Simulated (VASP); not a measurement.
# Ta2GeO at 2 levels of theory: results, times and hardware

The system is a crystal of composition Ta2GeO. A run at the r²SCAN level (4 atoms, 18×18×6 k mesh) took 14 min in VASP, with 1 MPI rank on an Intel Xeon.

Cell: 4 atoms, space group P-3m1, edges of 2.923, 2.923 and 7.689 Å, angles of 90°, 90° and 120°, 14.22 Å³ per atom. Single points with forces and stress, computed with VASP 6.6.1. Settings: an 18×18×6 k mesh; no spin polarisation.
- PBE (plane waves to 600 eV with PAW (Ge_d, O, Ta_pv)): 7.9 min with 1 MPI rank on an AMD EPYC (Zen 3); no gap, pressure 0.3 GPa, largest force 0.028 eV/Å
- r²SCAN (plane waves to 660 eV with PAW (Ge_d, O, Ta_pv); also fields on a grid): 14 min with 1 MPI rank on an Intel Xeon; no gap, pressure −3.9 GPa, largest force 0.069 eV/Å

No ratio is drawn from the two times, since the runs differ in hardware and settings. The time of r²SCAN includes a first step with PBE, which took 3.9 min.

Each step of the r²SCAN run was launched with `mpirun -np 1 vasp_std > vasp.out`.

Times are wall-clock times, each measured once on a shared host, where other jobs can slow it. The results hold for the settings shown, and need not be converged.
